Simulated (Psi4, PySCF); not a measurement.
# What BP86 and ωB97X cost for C3H9PS

C3H9PS has 14 atoms, and is taken here with a charge of +1 and with spin multiplicity 2. A run at the ωB97X-D3(BJ)/ma-def2-TZVP level (241 basis functions) needed 33 s in PySCF, on 1 thread of an Arm Neoverse V1.

Neighbour distances: P–S 1.95 Å, C–P 1.82 Å, C–H 1.10 Å. Single points, computed with PySCF 2.14.0 (with in-house routines). Settings: unrestricted; density fitting. Each one ran with 1 thread of an Arm Neoverse V1.
- BP86-D3(BJ) (6-311++G(2d,2p), 241 functions): 45 s; energy −859.17933 hartree
- r²SCAN (pcseg-2, 284 functions): 1.9 min; energy −858.97919 hartree
- ωB97X-D3(BJ) (ma-def2-TZVP, 241 functions): 33 s; energy −859.20735 hartree

No ratio to BP86-D3(BJ)/6-311++G(2d,2p) is drawn for r²SCAN/pcseg-2 or ωB97X-D3(BJ)/ma-def2-TZVP, since the runs differ in settings.

Another geometry was used too. Neighbour distances: P–S 1.94 Å, C–P 1.81 Å, C–H 1.09 Å. Single point, computed with Psi4 1.11. Settings: 6-31G* (96 functions); unrestricted; CCSD (13 frozen orbitals). Result: energy −857.50621 hartree, correlation energy −0.66018 hartree.

The CCSD/6-31G* run was launched with `psi4 -n 1 input.in input.out`.

Times are wall-clock times, each measured once on a host shared with other jobs, which makes it rough. Results belong to these settings; their convergence is not shown here.
